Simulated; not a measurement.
# The cost of calculations on LaZr7O15

The system is a supercell of composition LaZr7O15. A run at the r²SCANh level (23 atoms, 1×1×1 shifted k mesh) finished in 28 s, on 8 threads of an Intel Xeon Platinum 8488C (Sapphire Rapids). Every run below took under a minute.

Cell: 23 atoms, edges of 7.358 Å, angles of 121°, 121° and 88.2°, 12.05 Å³ per atom. Single points with forces, computed with an electronic-structure code. Settings: a 1×1×1 shifted k mesh; spin-polarised; total moment held. Each run used 8 threads of an Intel Xeon Platinum 8488C (Sapphire Rapids).

| Method | Basis | Gap (eV) | Largest force (eV/Å) | Net moment (μB) | Wall time |
| --- | --- | --- | --- | --- | --- |
| PBE | PAW (an earlier set), 420 eV | 1.24 | 4.686 | 1.00 | 3.3 s |
| r²SCANh | PAW (an earlier set), 500 eV | 2.28 | 5.038 | 1.00 | 28 s |

No ratio is drawn from the two times, since the runs differ in settings. At one k point in this cell, the results of r²SCANh may be off. The forces show that the atoms are well away from equilibrium.

The r²SCANh run was launched with `dft run input.yaml --threads 8 --pin off --max-ram 18841MiB --backend cpu --events-out ev --progress --plain --runs-dir out`.

Each time is the wall time of a single run on a shared host, where other jobs can slow it. The program was a development build of December 2026, and later builds may differ in speed. With spin, its times can include a search for a lower state. Gaps lie between the cell's highest filled and lowest empty level on the k mesh. The 1×1×1 mesh is coarse, and a denser one would cost more. Results belong to these settings; their convergence is not shown here.
